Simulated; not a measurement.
# What PBE and r²SCAN cost for CsC3

The system is a crystal of composition CsC3. A relaxation of cell and atoms at the r²SCAN level (8 atoms, 4×4×4 k mesh) took 90 s, on 1 thread of an Intel Xeon 6975P-C (Granite Rapids). Every run below took under five minutes.

Starting cell: 8 atoms, space group Pm-3n, edges of 5.208 Å, angles of 90°, 17.66 Å³ per atom. Relaxations of cell and atoms, run with an electronic-structure code. Each one ran with 1 thread of an Intel Xeon 6975P-C (Granite Rapids).
- PBE (plane waves to 420 eV with PAW; 8×8×8 mesh; no spin polarisation): 32 s; relaxed volume 15.81 Å³/atom, no gap
- r²SCAN (plane waves to 500 eV with PAW; 4×4×4 mesh; spin-polarised; also populations): 90 s; relaxed volume 25.89 Å³/atom, no gap, net moment 14.00 μB

No cost ratio is given, since the runs differ in settings.

The r²SCAN run was launched with `dft run input.yaml --threads 1 --pin off --max-ram 2560MiB --backend cpu --events-out ev --progress --plain --runs-dir out`.

Times are wall-clock times, each measured once on a shared host, where other jobs can slow it. The times of the program are those of a development build of December 2026. Some runs may not have reached the lowest state. The results hold for the settings shown, and need not be converged.
